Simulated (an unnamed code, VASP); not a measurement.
# The cost of calculations on TiPd2Ga

The system is a crystal of composition TiPd2Ga. A relaxation of cell and atoms at the r²SCAN level (4 atoms, 12×12×12 k mesh) finished in 2.2 min in the unnamed code, on 1 thread of an Arm Neoverse V1.

Starting cell: 4 atoms, space group Fm-3m, edges of 4.427 Å, angles of 60°, 15.33 Å³ per atom. Relaxation of cell and atoms, run with the unnamed code. Settings: plane waves to 500 eV with PAW; a 12×12×12 k mesh; no spin polarisation. r²SCAN took 2.2 min on 1 thread of an Arm Neoverse V1. Result: relaxed volume 14.94 Å³/atom, no gap.

The cell is the same as at the start above. Single point with fields on a grid, computed with VASP 6.6.1. Settings: plane waves to 500 eV with PAW (Ga_d, Pd, Ti_sv); a 6×6×6 k mesh; no spin polarisation; PBE. Result: no gap, pressure 0.0 GPa.

The r²SCAN run was launched with `dft run input.yaml --threads 1 --pin off --max-ram 2560MiB --backend cpu --events-out ev --progress --plain --runs-dir out`.

Each time is the wall time of a single run on a host shared with other jobs, which makes it rough. The times of the unnamed code are those of a development build of December 2026. The results hold for the settings shown, and need not be converged.
